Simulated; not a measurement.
# How long does CCSD(T) take for CH3Cl2OSc?

CH3Cl2OSc (SMILES C[O][Sc]([Cl])[Cl]) has 8 atoms, and is taken here as neutral and with spin multiplicity 1. A run at the CCSD(T)/def2-TZVPP level (252 basis functions) needed 4.2 min, on 4 threads of an Arm Neoverse V1.

Neighbour distances: Sc–Cl 2.30 Å, Sc–O 1.82 Å, C–O 1.39 Å, C–H 1.09 Å. Single points, computed with an electronic-structure code. Each one ran with 4 threads of an Arm Neoverse V1.

| Method | Basis | Energy (hartree) | Correlation energy (hartree) | HOMO–LUMO gap (eV) | Dipole (D) | Wall time | Notes |
| --- | --- | --- | --- | --- | --- | --- | --- |
| LDA | def2-TZVPP (252 functions) | −1790.72860 | – | 3.61 | – | 1.6 s |  |
| revPBE-D4 | def2-TZVPP (252 functions) | −1796.25904 | – | 3.77 | – | 2.8 s |  |
| B97M-V | def2-TZVPP (252 functions) | −1796.09716 | – | 4.20 | – | 14 s |  |
| r²SCAN-D4 | def2-TZVPP (252 functions) | −1796.40052 | – | 4.26 | 3.44 | 7.0 s | also forces |
| CAM-B3LYP-D4 | def2-TZVPP (252 functions) | −1796.56801 | – | 8.29 | – | 5.5 s |  |
| HSE06-D4 | def2-TZVPP (252 functions) | −1795.90206 | – | 5.28 | – | 4.7 s |  |
| PBE0-D4 | def2-TZVPP (252 functions) | −1795.93179 | – | 6.06 | – | 4.5 s |  |
| B2PLYP | def2-TZVPP (252 functions) | −1796.04892 | – | – | – | 7.5 s | 17 frozen orbitals |
| MP2 | def2-QZVPP (437 functions) | −1794.80147 | −1.19109 | – | – | 20 s | 17 frozen orbitals |
| RPA@PBE | def2-TZVPP (252 functions) | −1795.20848 | −1.73759 | – | – | 6.5 s | 17 frozen orbitals |
| CCSD(T) | def2-TZVPP (252 functions) | −1794.74408 | −1.17827 | – | – | 4.2 min | 17 frozen orbitals |

On like hardware and at like settings, B2PLYP/def2-TZVPP took about 4.6 times as long as LDA/def2-TZVPP, RPA@PBE/def2-TZVPP about 3.9 times and CCSD(T)/def2-TZVPP about 150 times. No ratio to LDA/def2-TZVPP is drawn for r²SCAN-D4/def2-TZVPP or MP2/def2-QZVPP, since the runs differ in settings.

The CCSD(T)/def2-TZVPP run was launched with `dft run in.yaml --threads 4 --pin off --events-out ev --progress --plain --max-ram 10444MiB`.

Times are wall-clock times, each measured once on a host shared with other jobs, which makes it rough. The program was a development build of December 2026, and later builds may differ in speed. Unless noted, its times include a search for a lower state from other starts. Results belong to these settings; their convergence is not shown here.
